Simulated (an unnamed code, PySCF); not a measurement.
# C6H6FNO: results and run times by method

C6H6FNO (SMILES COc1cccnc1F) has 15 atoms, and is taken here as neutral and with spin multiplicity 1. An NMR calculation at the PBE0/pcSseg-1 level (183 basis functions) finished in PySCF.

Neighbour distances include: C–F 1.34 Å, C–O 1.35 to 1.41 Å, C–N 1.30 to 1.33 Å, C–C 1.38 to 1.41 Å. Single points, computed with the unnamed code. Hardware for each run: 2 threads of an Arm Neoverse V1.

| Method | Basis | Energy (hartree) | HOMO–LUMO gap (eV) | Wall time | Notes |
| --- | --- | --- | --- | --- | --- |
| r²SCAN-D4 | def2-SVP (156 functions) | −461.46308 | 4.47 | 4.8 s | no search from other starts |
| HF | STO-3G (51 functions) | −453.51225 | – | 0.44 s |  |

No ratio is drawn from the two times, since the runs differ in settings.

Neighbour distances include: C–F 1.34 Å, C–O 1.35 to 1.41 Å, C–N 1.30 to 1.33 Å, C–C 1.38 to 1.41 Å. NMR calculation, run with PySCF 2.14.0 (with in-house routines). Settings: pcSseg-1 (183 functions); density fitting; PBE0. Result: mean C shielding 60.1 ppm, mean H shielding 26.00 ppm, HOMO–LUMO gap 6.11 eV.

The r²SCAN-D4/def2-SVP run was launched with `dft run input.yaml --threads 2 --pin off --max-ram 5220MiB --events-out events.jsonl --progress --plain --runs-dir runs`.

Times are wall-clock times, each measured once on a shared host, where other jobs can slow it. The times of the unnamed code are those of a development build of December 2026. Unless noted, its times include a search for a lower state from other starts. Results belong to these settings; their convergence is not shown here.
